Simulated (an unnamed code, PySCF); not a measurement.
The cost of calculations on C3H10Si2

C3H10Si2 (SMILES [SiH3]C[SiH]1CC1) has 15 atoms, and is taken here as neutral and with spin multiplicity 1. A run at the CCSD(T)/def2-TZVPP level (317 basis functions) took 22 min in the unnamed code, on 4 threads of an Arm Neoverse V1.

Neighbour distances: Si–C 1.84 to 1.87 Å, C–C 1.55 Å, Si–H 1.48 to 1.49 Å, C–H 1.09 Å. Single points, run with the unnamed code. Each run used 4 threads of an Arm Neoverse V1.

Method     Basis                       Energy (hartree)  Correlation energy (hartree)  HOMO–LUMO gap (eV)  Dipole (D)  Wall time  Notes
PBE-D4     def2-TZVPP (317 functions)  −698.88824        –                             5.23                0.87        4.3 s      also forces
r²SCAN-D4  def2-TZVPP (317 functions)  −699.22871        –                             5.73                0.88        8.5 s      also forces
PBE0-D4    def2-TZVPP (317 functions)  −698.97052        –                             7.15                –           6.0 s
ωB97M-V    def2-TZVPP (317 functions)  −699.23429        –                             10.85               0.87        22 s       also forces
ωB97X-V    def2-TZVPP (317 functions)  −699.23242        –                             11.36               –           14 s
B2PLYP     def2-TZVPP (317 functions)  −698.99135        –                             –                   –           11 s       13 frozen orbitals
MP2        def2-QZVPP (611 functions)  −698.16676        −0.82075                      –                   –           60 s       13 frozen orbitals
CCSD(T)    def2-TZVPP (317 functions)  −698.19202        −0.86960                      –                   –           22 min     13 frozen orbitals

With matching settings and hardware, r²SCAN-D4/def2-TZVPP took about 2.0 times as long as PBE-D4/def2-TZVPP, and ωB97M-V/def2-TZVPP about 5.1 times. No ratio to PBE-D4/def2-TZVPP is drawn for the other higher levels, since the runs differ in settings.

Another geometry was used too. Neighbour distances: Si–C 1.88 to 1.90 Å, C–C 1.54 Å, Si–H 1.46 to 1.47 Å, C–H 1.08 to 1.09 Å. TDDFT calculations with polarisability, computed with PySCF 2.14.0 (with in-house routines). Settings: density fitting. Hardware for each run: 1 thread of an Intel Xeon at 2.6 GHz.

Method  Basis                      Lowest singlet excitation (eV)  HOMO–LUMO gap (eV)  Notes
BP86    cc-pVDZ (128 functions)    5.60                            5.37                3 singlets and 2 triplets
PBE0    def2-SVPD (188 functions)  5.95                            6.93                6 singlets and 2 triplets; also fields on a grid

The CCSD(T)/def2-TZVPP run was launched with:
    dft run in.yaml --threads 4 --pin off --events-out ev --progress --plain --max-ram 10444MiB

Each time is the wall time of a single run on a shared host, where other jobs can slow it. The times of the unnamed code are those of a development build of December 2026. Unless noted, its times include a search for a lower state from other starts. Results belong to these settings; their convergence is not shown here.
